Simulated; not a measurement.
# What PBE and CCSD(T) cost for MgSiH2F2

MgSiH2F2 has 6 atoms, and is taken here as neutral and with spin multiplicity 1. A run at the CCSD(T)/def2-TZVPP level (164 basis functions) finished in 64 s, on 2 threads of an Arm Neoverse V2. Every run below took under five minutes.

Neighbour distances include: Mg–Si 2.75 Å, Si–F 1.62 Å, Mg–F 2.33 Å, Si–H 1.51 Å. Single points, computed with an electronic-structure code. Settings: def2-TZVPP (164 functions). Each one ran with 2 threads of an Arm Neoverse V2.
- PBE-D4: 1.8 s; energy −690.12519 hartree
- r²SCAN-D4: 4.4 s; energy −690.43777 hartree
- B3LYP-D4: 2.5 s; energy −690.62987 hartree
- PBE0-D4: 2.7 s; energy −690.15969 hartree, HOMO–LUMO gap 2.82 eV
- ωB97M-V: 9.5 s; energy −690.48910 hartree
- CCSD(T) (8 frozen orbitals): 64 s; energy −689.57029 hartree, correlation energy −0.89171 hartree

With matching settings and hardware, r²SCAN-D4 took about 2.5 times as long as PBE-D4, ωB97M-V about 5.4 times and CCSD(T) about 37 times.

The CCSD(T) run was launched with `dft run in.yaml --threads 2 --pin off --events-out ev --progress --plain --max-ram 4352MiB`.

Times are wall-clock times, each measured once on a host shared with other jobs, which makes it rough. The times of the program are those of a development build of December 2026. Unless noted, its times include a search for a lower state from other starts. The results hold for the settings shown, and need not be converged.
